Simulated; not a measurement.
# The cost of calculations on BGeHF

BGeHF has 4 atoms, and is taken here as neutral and with spin multiplicity 6, which need not be its ground state. A run at the CCSDT(Q)/cc-pVDZ level (60 basis functions) finished in 2.7 min, on 1 thread of an Intel Xeon Platinum 8259CL (Cascade Lake). Every run below took under five minutes.

Neighbour distances: Ge–F 1.74 Å, B–Ge 1.90 Å, Ge–H 1.53 Å. Single points, run with an electronic-structure code. Each run used 1 thread of an Intel Xeon Platinum 8259CL (Cascade Lake).

| Method | Basis | Energy (hartree) | Correlation energy (hartree) | Dipole (D) | Wall time | Notes |
| --- | --- | --- | --- | --- | --- | --- |
| PBE | cc-pVDZ (60 functions) | −2201.41928 | – | – | 14 s | unrestricted |
| revPBE | cc-pVDZ (60 functions) | −2201.67371 | – | – | 9.5 s | unrestricted |
| B97M-V | cc-pVDZ (60 functions) | −2201.43959 | – | – | 32 s | unrestricted |
| r²SCAN | cc-pVDZ (60 functions) | −2201.81036 | – | 2.82 | 33 s | unrestricted; also forces |
| HF | cc-pVDZ (60 functions) | −2199.68713 | – | – | 8.0 s | unrestricted |
| B3LYP | cc-pVDZ (60 functions) | −2201.89668 | – | – | 4.0 s | unrestricted |
| PBE0 | cc-pVDZ (60 functions) | −2201.46932 | – | 2.92 | 4.2 s | unrestricted; also forces |
| ωB97M-V | cc-pVDZ (60 functions) | −2201.68731 | – | 2.99 | 15 s | unrestricted; also forces |
| B2PLYP | cc-pVDZ (60 functions) | −2201.32587 | – | – | 4.5 s | 16 frozen orbitals; unrestricted |
| MP2 | def2-SVP (65 functions) | −2199.63415 | −0.28362 | – | 45 s | 16 frozen orbitals; unrestricted; also forces |
| RPA@PBE | cc-pVDZ (60 functions) | −2200.15469 | −0.52517 | – | 17 s | 16 frozen orbitals; unrestricted |
| MRCISD+Q(13,11) | cc-pVDZ (60 functions) | −2200.00068 | – | – | 53 s | frozen core; restricted open-shell |
| CCSD(T) | cc-pVDZ (60 functions) | −2200.00658 | −0.31945 | – | 58 s | 16 frozen orbitals; unrestricted; also forces |
| BCCD(T) | cc-pVDZ (60 functions) | −2200.00690 | −0.31977 | – | 60 s | 16 frozen orbitals; unrestricted |
| CCSDT | STO-3G (29 functions) | −2174.39927 | −0.07514 | – | 8.0 s | 11 frozen orbitals; unrestricted; no search from other starts |
| CCSDT(Q) | cc-pVDZ (60 functions) | −2200.00953 | −0.32239 | – | 2.7 min | 16 frozen orbitals; unrestricted |

No ratio to PBE/cc-pVDZ is drawn for the higher levels, because of different settings or searches for a lower state. CCSDT(Q)/cc-pVDZ lies 2.95 millihartree below CCSD(T)/cc-pVDZ. The T1 diagnostic reaches 0.060, so coupled cluster is less dependable here than usual.

The CCSDT(Q)/cc-pVDZ run was launched with `dft run in.yaml --threads 1 --pin off --events-out ev --progress --plain --max-ram 2393MiB`.

Each time is the wall time of a single run on a shared host, where other jobs can slow it. The program was a development build of December 2026, and later builds may differ in speed. Unless noted, its times include a search for a lower state from other starts. The results hold for the settings shown, and need not be converged.
